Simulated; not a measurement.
# The cost of calculations on Zr7N4O8

The system is a periodic cell of composition Zr7N4O8. A run at the r²SCAN level (19 atoms, 4×4×4 k mesh) took 2.6 min, on 1 thread of an Intel Xeon Platinum 8375C (Ice Lake).

Cell: 19 atoms, space group P1, edges of 6.274, 6.296 and 6.369 Å, angles of 99.7°, 99.3° and 99.2°, 12.64 Å³ per atom. Single points with forces, stress, populations and field gradients, run with an electronic-structure code. Settings: a 4×4×4 k mesh; no spin polarisation. Each one ran with 1 thread of an Intel Xeon Platinum 8375C (Ice Lake).

| Method | Basis | Gap (eV) | Pressure (GPa) | Largest force (eV/Å) | Wall time | Notes |
| --- | --- | --- | --- | --- | --- | --- |
| PBE | PAW, 420 eV | 2.85 | −3.9 | 0.153 | 97 s | also fields on a grid |
| r²SCAN | PAW, 500 eV | 3.22 | −6.9 | 0.214 | 2.6 min |  |

No ratio is drawn from the two times, since the runs differ in settings.

The r²SCAN run was launched with `dft run input.yaml --threads 1 --pin off --max-ram 2560MiB --backend cpu --events-out ev --progress --plain --runs-dir out`.

Times are wall-clock times, each measured once on a host shared with other jobs, which makes it rough. The times of the program are those of a development build of December 2026. Gaps are read on the k mesh, which can miss the band edges. The results hold for the settings shown, and need not be converged.
